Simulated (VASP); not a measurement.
What PBE and r²SCAN cost for SnSi2O6

The system is a crystal of composition SnSi2O6. A run at the r²SCAN level (18 atoms, 3×3×4 k mesh) took 29 min in VASP, with 1 MPI rank on an Intel Xeon Platinum 8259CL (Cascade Lake).

Cell: 18 atoms, space group C2/c, edges of 6.593, 6.593 and 5.356 Å, angles of 104.2°, 104.2° and 85.3°, 12.15 Å³ per atom. Single points with forces, stress and field gradients, run with VASP 6.6.1. Settings: plane waves to 520 eV with PAW (O, Si, Sn_d); a 3×3×4 k mesh; no spin polarisation.

Method  Gap (eV)  Pressure (GPa)  Largest force (eV/Å)  Wall time  Hardware
PBE     3.41      6.5             0.308                 3.7 min    1 MPI rank, Intel Xeon 6975P-C (Granite Rapids)
r²SCAN  4.12      0.3             0.026                 29 min     1 MPI rank, Intel Xeon Platinum 8259CL (Cascade Lake)

No ratio is drawn from the two times, since the runs differ in hardware and settings. The gap is 0.71 eV wider with r²SCAN than with PBE. The time of r²SCAN includes a first step with PBE, which took 6.0 min.

Each step of the r²SCAN run was launched with:
    mpirun -np 1 vasp_std > vasp.out

Times are wall-clock times, each measured once on a host shared with other jobs, which makes it rough. Gaps are read on the k mesh, which can miss the band edges. Results belong to these settings; their convergence is not shown here.
